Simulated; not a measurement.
# Timings for W4Si2: PBE, MP2 and more

W4Si2 has 6 atoms, and is taken here as neutral and with spin multiplicity 5, which need not be its ground state. A run at the MP2/def2-TZVP level (234 basis functions) finished in 25 s, on 4 threads of an Arm Neoverse V1, building on an earlier run.

Neighbour distances: W–W 2.45 to 3.23 Å, W–Si 2.49 to 2.55 Å. Single points, computed with an electronic-structure code. Settings: def2-TZVP (234 functions); unrestricted; no search from other starts; core potential; started from an earlier run. Each run used 4 threads of an Arm Neoverse V1.

| Method | Energy (hartree) | Correlation energy (hartree) | Wall time | Notes |
| --- | --- | --- | --- | --- |
| PBE-D4 | −847.26900 | – | 12 s |  |
| revPBE-D4 | −847.57117 | – | 13 s |  |
| B97M-V | −847.13229 | – | 52 s |  |
| r²SCAN-D4 | −847.42156 | – | 84 s |  |
| PBE0-D4 | −847.03428 | – | 38 s |  |
| MP2 | −845.01743 | −1.86802 | 25 s | 10 frozen orbitals |

No ratio to PBE-D4 is drawn for the higher levels, because of a start from an earlier run. ⟨S²⟩ of the unrestricted determinant reaches 9.42, against 6.00 for a pure spin state.

The MP2 run was launched with `dft run in.yaml --threads 4 --pin off --events-out ev --progress --plain --max-ram 4787MiB`.

Times are wall-clock times, each measured once on a shared host, where other jobs can slow it. The program was a development build of December 2026, and later builds may differ in speed. Results belong to these settings; their convergence is not shown here.
